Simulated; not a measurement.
# CaSi11N16H at 3 levels of theory: results, times and hardware

The system is a supercell of composition CaSi11N16H with a charge of +1 per cell. A run at the HSE06 level (29 atoms, 1×1×1 shifted k mesh) took 9.3 s, on 8 threads of an Arm Neoverse V2, building on an earlier run. Every run below took under ten seconds.

Cell: 29 atoms, edges of 7.663, 7.663 and 5.852 Å, angles of 90°, 90° and 120°, 10.26 Å³ per atom. Single points with forces, computed with an electronic-structure code. Settings: a 1×1×1 shifted k mesh; no spin polarisation. Each run used 8 threads of an Arm Neoverse V2.

| Method | Basis | Gap (eV) | Largest force (eV/Å) | Wall time | Notes |
| --- | --- | --- | --- | --- | --- |
| PBE | PAW (an earlier set), 550 eV | 3.40 | 0.017 | 2.0 s |  |
| r²SCAN | PAW (an earlier set), 500 eV | 3.89 | 0.382 | 3.0 s |  |
| HSE06 | PAW (an earlier set), 420 eV | 5.12 | 0.410 | 9.3 s | started from an earlier run; also populations and analysis of states |

No ratio to PBE is drawn for r²SCAN or HSE06, since the runs differ in settings.

The HSE06 run was launched with `dft run input.yaml --threads 8 --pin off --max-ram 18841MiB --backend cpu --events-out ev --progress --plain --runs-dir out`.

Each time is the wall time of a single run on a host shared with other jobs, which makes it rough. The program was a development build of December 2026, and later builds may differ in speed. Gaps lie between the cell's highest filled and lowest empty level on the k mesh. The 1×1×1 mesh is coarse, and a denser one would cost more. The results hold for the settings shown, and need not be converged.
